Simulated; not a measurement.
# Zn46SnO48 at 2 levels of theory: results, times and hardware

The system is a supercell of composition Zn46SnO48 with a charge of +1 per cell. A run at the HSE06 level (95 atoms, 1×1×1 shifted k mesh) needed 83 s, on one NVIDIA GB200 GPU and 8 threads of an Arm Neoverse V2. Every run below took under five minutes.

Cell: 95 atoms, edges of 9.690, 11.189 and 10.429 Å, angles of 90°, 11.90 Å³ per atom. Single point with forces, populations and analysis of states, run with an electronic-structure code. Settings: plane waves to 420 eV with PAW; a 1×1×1 shifted k mesh; spin-polarised; symmetry off. HSE06 took 83 s on one NVIDIA GB200 GPU and 8 threads of an Arm Neoverse V2. Result: gap 0.41 eV, largest force 0.634 eV/Å, net moment 1.00 μB.

At one k point in this cell, the results of HSE06 may be off. The forces show that the atoms are well away from equilibrium.

Starting cell: 95 atoms, edges of 9.690, 11.189 and 10.429 Å, angles of 90°, 11.90 Å³ per atom. Its atoms' positions may differ from those above. Relaxation of the atoms, run with an electronic-structure code. Further output: populations. Settings: plane waves to 420 eV with PAW; a 1×1×1 shifted k mesh; spin-polarised; symmetry off. PBEsol took 9.6 s on one NVIDIA GB200 GPU and 8 threads of an Arm Neoverse V2. Result: gap 0.09 eV, net moment 1.00 μB.

The HSE06 run was launched with `dft run in.yaml --threads 8 --pin off --max-ram 118750MiB --runs-dir r --events-out ev --progress --plain --backend cuda --devices 0, --max-vram 170GiB`.

Each time is the wall time of a single run on a host shared with other jobs, which makes it rough. Other jobs may have used the GPU too. The program was a development build of December 2026, and later builds may differ in speed. With spin, its times can include a search for a lower state. Gaps lie between the cell's highest filled and lowest empty level on the k mesh. Results belong to these settings; their convergence is not shown here.
